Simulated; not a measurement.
# Timings for InBGeSiH4: r²SCAN, CCSD(T) and more

InBGeSiH4 has 8 atoms, and is taken here as neutral and with spin multiplicity 1. A run at the CCSD(T)/def2-SVP level (110 basis functions) finished in 8.4 s, on 2 threads of an Intel Xeon 6975P-C (Granite Rapids). Every run below took under ten seconds.

Neighbour distances include: In–Ge 2.98 Å, Ge–Si 2.25 Å, B–Si 1.99 Å, Si–H 1.49 Å. Single points, run with an electronic-structure code. Settings: core potential. Each run used 2 threads of an Intel Xeon 6975P-C (Granite Rapids).

| Method | Basis | Energy (hartree) | Correlation energy (hartree) | HOMO–LUMO gap (eV) | Dipole (D) | Wall time | Notes |
| --- | --- | --- | --- | --- | --- | --- | --- |
| PBE0 | def2-TZVPD (226 functions) | −2583.45743 | – | 3.26 | 2.77 | 7.2 s | also forces |
| MP2 | def2-TZVPP (227 functions) | −2581.24845 | −0.77083 | – | – | 6.9 s | 19 frozen orbitals |
| CCSD(T) | def2-SVP (110 functions) | −2580.64310 | −0.56305 | – | – | 8.4 s | 19 frozen orbitals |

No ratio to PBE0/def2-TZVPD is drawn for MP2/def2-TZVPP or CCSD(T)/def2-SVP, since the runs differ in settings.

Another geometry was used too. Neighbour distances include: In–Ge 2.92 Å, Ge–Si 2.24 Å, B–Si 2.00 Å, Si–H 1.49 Å. Single point, run with an electronic-structure code. Settings: def2-SVP (110 functions); no search from other starts; core potential. r²SCAN-D4 took 1.2 s on 2 threads of an Intel Xeon 6975P-C (Granite Rapids). Result: energy −2583.49630 hartree, HOMO–LUMO gap 1.31 eV.

The CCSD(T)/def2-SVP run was launched with `dft run input.yaml --threads 2 --pin off --max-ram 4350MiB --events-out events.jsonl --progress --plain --runs-dir runs`.

Times are wall-clock times, each measured once on a shared host, where other jobs can slow it. The times of the program are those of a development build of December 2026. Unless noted, its times include a search for a lower state from other starts. Results belong to these settings; their convergence is not shown here.
